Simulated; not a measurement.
# Timings for Si2H7SF: PBE, CCSD(T) and more

Si2H7SF has 11 atoms, and is taken here as neutral and with spin multiplicity 1. A run at the CCSD(T)/def2-TZVPP level (255 basis functions) took 2.1 min, on 4 threads of an Arm Neoverse V1. Every run below took under five minutes.

Neighbour distances: Si–Si 2.34 Å, Si–F 1.61 Å, S–H 1.34 Å, Si–H 1.48 to 1.49 Å. No bond of normal length joins Si2H5F and H2S, which come within 2.50 Å. The geometry need not be a minimum. Single points, run with an electronic-structure code. Each run used 4 threads of an Arm Neoverse V1.

| Method | Basis | Energy (hartree) | Correlation energy (hartree) | HOMO–LUMO gap (eV) | Wall time | Notes |
| --- | --- | --- | --- | --- | --- | --- |
| BLYP-D4 | def2-TZVPP (255 functions) | −1081.33778 | – | – | 2.2 s |  |
| PBE-D4 | def2-TZVPP (255 functions) | −1080.77397 | – | – | 2.0 s |  |
| B97M-V | def2-TZVPP (255 functions) | −1081.06592 | – | – | 10 s |  |
| r²SCAN-D4 | def2-TZVPP (255 functions) | −1081.22605 | – | – | 4.1 s |  |
| HF | STO-3G (39 functions) | −1066.48007 | – | – | 0.15 s |  |
| B3LYP-D4 | def2-TZVPP (255 functions) | −1081.43511 | – | – | 2.8 s |  |
| PBE0-D4 | def2-TZVPP (255 functions) | −1080.87027 | – | 6.88 | 3.2 s |  |
| ωB97M-V | def2-TZVPP (255 functions) | −1081.23777 | – | – | 8.5 s |  |
| B2PLYP | def2-TZVPP (255 functions) | −1080.92236 | – | – | 5.5 s | 16 frozen orbitals |
| MP2 | def2-QZVPP (477 functions) | −1079.83690 | −0.75912 | – | 20 s | 16 frozen orbitals |
| RPA@PBE | def2-TZVPP (255 functions) | −1080.21858 | −1.23762 | – | 4.9 s | 16 frozen orbitals |
| CCSD(T) | def2-TZVPP (255 functions) | −1079.83276 | −0.78967 | – | 2.1 min | 16 frozen orbitals |

On like hardware and at like settings, B2PLYP/def2-TZVPP took about 2.8 times as long as PBE-D4/def2-TZVPP, RPA@PBE/def2-TZVPP about 2.5 times and CCSD(T)/def2-TZVPP about 63 times. No ratio to PBE-D4/def2-TZVPP is drawn for MP2/def2-QZVPP, since the runs differ in settings.

The CCSD(T)/def2-TZVPP run was launched with `dft run in.yaml --threads 4 --pin off --events-out ev --progress --plain --max-ram 9574MiB`.

Times are wall-clock times, each measured once on a shared host, where other jobs can slow it. The times of the program are those of a development build of December 2026. Unless noted, its times include a search for a lower state from other starts. Results belong to these settings; their convergence is not shown here.
